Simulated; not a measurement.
AlBSiH5Cl at 2 levels of theory: results, times and hardware

AlBSiH5Cl (SMILES [SiH2+][BH2-][AlH][Cl]) has 9 atoms, and is taken here as neutral and with spin multiplicity 1. A run at the r²SCAN-D4/def2-SVP level (93 basis functions) needed 1.7 s, on 2 threads of an Intel Xeon Platinum 8259CL (Cascade Lake). Every run below took under ten seconds.

Neighbour distances include: Al–Cl 2.06 Å, B–Si 1.91 Å, Al–B 2.10 Å, Si–H 1.48 Å. Single points, computed with an electronic-structure code. Each one ran with 2 threads of an Intel Xeon Platinum 8259CL (Cascade Lake).

Method     Basis                    Energy (hartree)  HOMO–LUMO gap (eV)  Wall time  Notes
r²SCAN-D4  def2-SVP (93 functions)  −1019.55749       2.95                1.7 s      no search from other starts
HF         STO-3G (37 functions)    −1006.51171       –                   0.22 s

No ratio is drawn from the two times, since the runs differ in settings.

The r²SCAN-D4/def2-SVP run was launched with:
    dft run input.yaml --threads 2 --pin off --max-ram 4350MiB --events-out events.jsonl --progress --plain --runs-dir runs

Each time is the wall time of a single run on a shared host, where other jobs can slow it. The program was a development build of December 2026, and later builds may differ in speed. Unless noted, its times include a search for a lower state from other starts. Results belong to these settings; their convergence is not shown here.
